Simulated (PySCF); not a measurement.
# What PBE and B3LYP cost for C13H17NO4

C13H17NO4 (SMILES CCOC1Cc2c(C(=O)OC)cncc2C(C)O1) has 35 atoms, and is taken here as neutral and with spin multiplicity 1. An NMR calculation at the B3LYP/pcSseg-1 level (391 basis functions) took 8.3 min in PySCF, on 1 thread of an AMD EPYC 9R14 (Zen 4). Every run below took under ten minutes.

Neighbour distances: C–O 1.21 to 1.42 Å, C–N 1.32 Å, C–C 1.39 to 1.53 Å, C–H 1.08 to 1.10 Å. NMR calculations, run with PySCF 2.14.0 (with in-house routines). Settings: pcSseg-1 (391 functions); density fitting. Hardware for each run: 1 thread of an AMD EPYC 9R14 (Zen 4).

| Method | Mean C shielding (ppm) | Mean H shielding (ppm) | HOMO–LUMO gap (eV) | Wall time |
| --- | --- | --- | --- | --- |
| PBE | 83.5 | 27.82 | 3.39 | 9.4 min |
| B3LYP | 81.3 | 28.05 | 5.39 | 8.3 min |
| PBE0 | 87.6 | 27.94 | 5.81 | 6.7 min |

No ratio to PBE is drawn for B3LYP or PBE0, because of possibly different loads on the hosts. A busy host probably lengthened the runs of PBE, B3LYP and PBE0.

Each time is the wall time of a single run on a host shared with other jobs, which makes it rough. Results belong to these settings; their convergence is not shown here.
